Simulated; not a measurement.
# The cost of calculations on C4H10Al

C4H10Al (SMILES C[CH+][CH2][AlH][CH3]) has 15 atoms, and is taken here with a charge of +1 and with spin multiplicity 1. A run at the r²SCAN-D4/def2-SVP level (124 basis functions) finished in 2.0 s, on 2 threads of an Arm Neoverse V2.

Neighbour distances: Al–C 1.95 to 2.23 Å, C–C 1.36 to 1.47 Å, Al–H 1.52 Å, C–H 1.09 to 1.10 Å. Single points, run with an electronic-structure code. Each one ran with 2 threads of an Arm Neoverse V2.
- r²SCAN-D4 (def2-SVP, 124 functions; no search from other starts): 2.0 s; energy −400.27562 hartree
- HF (STO-3G, 39 functions): 0.14 s; energy −394.29169 hartree

No cost ratio is given, since the runs differ in settings.

The r²SCAN-D4/def2-SVP run was launched with `dft run input.yaml --threads 2 --pin off --max-ram 4350MiB --events-out events.jsonl --progress --plain --runs-dir runs`.

Each time is the wall time of a single run on a host shared with other jobs, which makes it rough. The program was a development build of December 2026, and later builds may differ in speed. Unless noted, its times include a search for a lower state from other starts. Results belong to these settings; their convergence is not shown here.
